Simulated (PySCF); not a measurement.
# C5H10O3Si: results and run times by method

C5H10O3Si (SMILES CC(=O)C1CCO[SiH2]O1) has 19 atoms, and is taken here as neutral and with spin multiplicity 1. An NMR calculation at the ωB97X-D/pcSseg-1 level (210 basis functions) took 59 s in PySCF, on 1 thread of an AMD EPYC 7B13 (Zen 3). Every run below took under five minutes.

Neighbour distances include: Si–O 1.64 to 1.65 Å, C–O 1.20 to 1.42 Å, C–C 1.50 to 1.54 Å, Si–H 1.44 Å. NMR calculation, run with PySCF 2.14.0 (with in-house routines). Settings: pcSseg-1 (210 functions); density fitting; continuum solvent, cyclohexane. ωB97X-D took 59 s on 1 thread of an AMD EPYC 7B13 (Zen 3). Result: mean C shielding 98.0 ppm, mean H shielding 28.25 ppm, HOMO–LUMO gap 10.33 eV.

The geometry is the same as above. Single point, computed with PySCF 2.14.0 (with in-house routines). Settings: 6-31+G* (186 functions); density fitting; continuum solvent, cyclohexane. BP86 took 25 s on 1 thread of an AMD EPYC 7B13 (Zen 3). Result: energy −711.77603 hartree, HOMO–LUMO gap 3.85 eV, dipole 1.52 D.

Times are wall-clock times, each measured once on a host shared with other jobs, which makes it rough. The results hold for the settings shown, and need not be converged.
